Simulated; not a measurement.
# Ga2AlH at 12 levels of theory: results, times and hardware

Ga2AlH has 4 atoms, and is taken here as neutral and with spin multiplicity 1. A run at the CCSDT(Q)/cc-pVDZ level (77 basis functions) took 19 s, on 1 thread of an Arm Neoverse V2. Every run below took under five minutes.

Neighbour distances: Ga–Ga 3.02 Å, Ga–Al 2.55 Å, Al–H 1.85 Å. Single points, computed with an electronic-structure code.

| Method | Basis | Energy (hartree) | Correlation energy (hartree) | Wall time | Hardware | Notes |
| --- | --- | --- | --- | --- | --- | --- |
| PBE | cc-pVDZ (77 functions) | −4091.92484 | – | 27 s | 1 thread, Arm Neoverse V2 | unrestricted |
| revPBE | cc-pVDZ (77 functions) | −4092.31303 | – | 28 s | 1 thread, Arm Neoverse V2 | unrestricted |
| r²SCAN | cc-pVDZ (77 functions) | −4092.57938 | – | 1.7 min | 1 thread, Arm Neoverse V2 | unrestricted |
| HF | cc-pVDZ (77 functions) | −4088.88534 | – | 17 s | 1 thread, Arm Neoverse V2 | unrestricted |
| B3LYP | cc-pVDZ (77 functions) | −4092.75767 | – | 43 s | 1 thread, Arm Neoverse V2 | unrestricted |
| PBE0 | cc-pVDZ (77 functions) | −4092.01738 | – | 41 s | 1 thread, Arm Neoverse V2 | unrestricted |
| ωB97M-V | cc-pVDZ (77 functions) | −4092.40761 | – | 2.1 min | 1 thread, Arm Neoverse V2 | unrestricted |
| B2PLYP | cc-pVDZ (77 functions) | −4091.67588 | – | 33 s | 1 thread, Arm Neoverse V2 | 33 frozen orbitals; unrestricted |
| RPA@PBE | cc-pVDZ (77 functions) | −4089.16917 | −0.33416 | 37 s | 1 thread, Arm Neoverse V2 | 33 frozen orbitals; unrestricted |
| SC-NEVPT2(8,8) | cc-pVDZ (77 functions) | −4089.04874 | – | 22 s | 1 thread, Arm Neoverse V2 | frozen core |
| CCSD(T) | cc-pVDZ (77 functions) | −4089.09088 | −0.20554 | 1.8 min | 1 thread, Arm Neoverse V2 | 33 frozen orbitals; unrestricted |
| CCSD(T) | cc-pVTZ (134 functions) | −4089.26652 | −0.23150 | 23 s | 1 × NVIDIA H100 + 2 threads, AMD EPYC 7R13 (Zen 3) | 33 frozen orbitals; unrestricted; also forces |
| CCSDT(Q) | cc-pVDZ (77 functions) | −4089.09541 | −0.23345 | 19 s | 1 thread, Arm Neoverse V2 | 33 frozen orbitals |

At the same numerical settings on the same kind of machine, CCSDT(Q)/cc-pVDZ took about 0.86 times as long as SC-NEVPT2(8,8)/cc-pVDZ. A ratio under one can come from fewer iterations or a quieter host. No ratio to SC-NEVPT2(8,8)/cc-pVDZ is drawn for CCSD(T)/cc-pVDZ or CCSD(T)/cc-pVTZ, since the runs differ in hardware or settings. ⟨S²⟩ of the unrestricted determinant reaches 1.09, against 0.00 for a pure spin state. The T1 diagnostic reaches 0.085, so coupled cluster is less dependable here than usual.

The CCSDT(Q)/cc-pVDZ run was launched with `dft run in.yaml --threads 1 --pin off --events-out ev --progress --plain --max-ram 2393MiB`.

Each time is the wall time of a single run on a host shared with other jobs, which makes it rough. Other jobs may have used the GPU too. The program was a development build of December 2026, and later builds may differ in speed. Unless noted, its times include a search for a lower state from other starts. The results hold for the settings shown, and need not be converged.
